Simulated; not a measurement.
# How long does r²SCAN take for Y2Co3Si?

The system is a crystal of composition Y2Co3Si. A run at the r²SCAN level (6 atoms, 12×12×12 k mesh) needed 1.9 min, on 1 thread of an Arm Neoverse V1. Every run below took under five minutes.

Cell: 6 atoms, space group R-3m, edges of 4.907 Å, angles of 64.8°, 15.38 Å³ per atom. Single points with forces and stress, computed with an electronic-structure code. Settings: a 12×12×12 k mesh; no spin polarisation. Hardware for each run: 1 thread of an Arm Neoverse V1.

| Method | Basis | Gap (eV) | Pressure (GPa) | Largest force (eV/Å) | Wall time | Notes |
| --- | --- | --- | --- | --- | --- | --- |
| PBE | PAW, 420 eV | none | −0.3 | 0.033 | 59 s | also populations |
| r²SCAN | PAW, 500 eV | none | −3.0 | 0.055 | 1.9 min |  |

No cost ratio is given, since the runs differ in settings.

The r²SCAN run was launched with `dft run input.yaml --threads 1 --pin off --max-ram 2560MiB --backend cpu --events-out ev --progress --plain --runs-dir out`.

Each time is the wall time of a single run on a host shared with other jobs, which makes it rough. The program was a development build of December 2026, and later builds may differ in speed. The results hold for the settings shown, and need not be converged.
